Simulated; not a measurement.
# Ge2H2 at 11 levels of theory: results, times and hardware

Ge2H2 has 4 atoms, and is taken here with a charge of +1 and with spin multiplicity 4, which need not be its ground state. A run at the CCSDTQ/cc-pVDZ level (64 basis functions) needed 42 s, on one NVIDIA H100 GPU and 2 threads of an AMD EPYC 7R13 (Zen 3). Every run below took under a minute.

Neighbour distances: Ge–Ge 2.41 Å, Ge–H 1.58 Å. Single points, computed with an electronic-structure code.

| Method | Basis | Energy (hartree) | Correlation energy (hartree) | Wall time | Hardware | Notes |
| --- | --- | --- | --- | --- | --- | --- |
| PBE | cc-pVTZ (114 functions) | −4154.24198 | – | 3.3 s | 1 × NVIDIA H100 + 2 threads, AMD EPYC 7R13 (Zen 3) | unrestricted |
| r²SCAN | cc-pVTZ (114 functions) | −4154.85146 | – | 3.5 s | 1 × NVIDIA H100 + 2 threads, AMD EPYC 7R13 (Zen 3) | unrestricted |
| HF | cc-pVTZ (114 functions) | −4151.62048 | – | 6.5 s | 1 thread, AMD EPYC 7R13 (Zen 3) | unrestricted |
| B3LYP | cc-pVTZ (114 functions) | −4154.96461 | – | 2.9 s | 1 × NVIDIA H100 + 2 threads, AMD EPYC 7R13 (Zen 3) | unrestricted |
| PBE0 | cc-pVTZ (114 functions) | −4154.34687 | – | 3.1 s | 1 × NVIDIA H100 + 2 threads, AMD EPYC 7R13 (Zen 3) | unrestricted |
| ωB97M-V | cc-pVTZ (114 functions) | −4154.63045 | – | 3.7 s | 1 × NVIDIA H100 + 2 threads, AMD EPYC 7R13 (Zen 3) | unrestricted |
| B2PLYP | cc-pVTZ (114 functions) | −4154.04267 | – | 3.5 s | 1 × NVIDIA H100 + 2 threads, AMD EPYC 7R13 (Zen 3) | 28 frozen orbitals; unrestricted |
| RPA@PBE | cc-pVTZ (114 functions) | −4151.90515 | −0.33769 | 9.0 s | 1 × NVIDIA H100 + 2 threads, AMD EPYC 7R13 (Zen 3) | 28 frozen orbitals; unrestricted |
| CCSD(T) | cc-pVTZ (114 functions) | −4151.80383 | −0.18335 | 12 s | 1 × NVIDIA H100 + 2 threads, AMD EPYC 7R13 (Zen 3) | 28 frozen orbitals; unrestricted |
| CCSDT(Q) | cc-pVTZ (114 functions) | −4151.80608 | −0.18560 | 12 s | 1 × NVIDIA H100 + 2 threads, AMD EPYC 7R13 (Zen 3) | 28 frozen orbitals; unrestricted |
| CCSDTQ | cc-pVDZ (64 functions) | −4151.63262 | −0.16017 | 42 s | 1 × NVIDIA H100 + 2 threads, AMD EPYC 7R13 (Zen 3) | 28 frozen orbitals; restricted open-shell |

No ratio to PBE/cc-pVTZ is drawn for the higher levels, because of different settings or searches for a lower state. CCSDT(Q)/cc-pVTZ lies 2.25 millihartree below CCSD(T)/cc-pVTZ. A busy host probably lengthened the runs of PBE/cc-pVTZ and PBE0/cc-pVTZ.

The CCSDTQ/cc-pVDZ run was launched with `dft run in.yaml --threads 2 --pin off --events-out ev --progress --plain --max-ram 24576MiB --backend cuda --devices 0, --max-vram 18GiB`.

Each time is the wall time of a single run on a shared host, where other jobs can slow it. Other jobs may have used the GPU too. The program was a development build of December 2026, and later builds may differ in speed. Unless noted, its times include a search for a lower state from other starts. The results hold for the settings shown, and need not be converged.
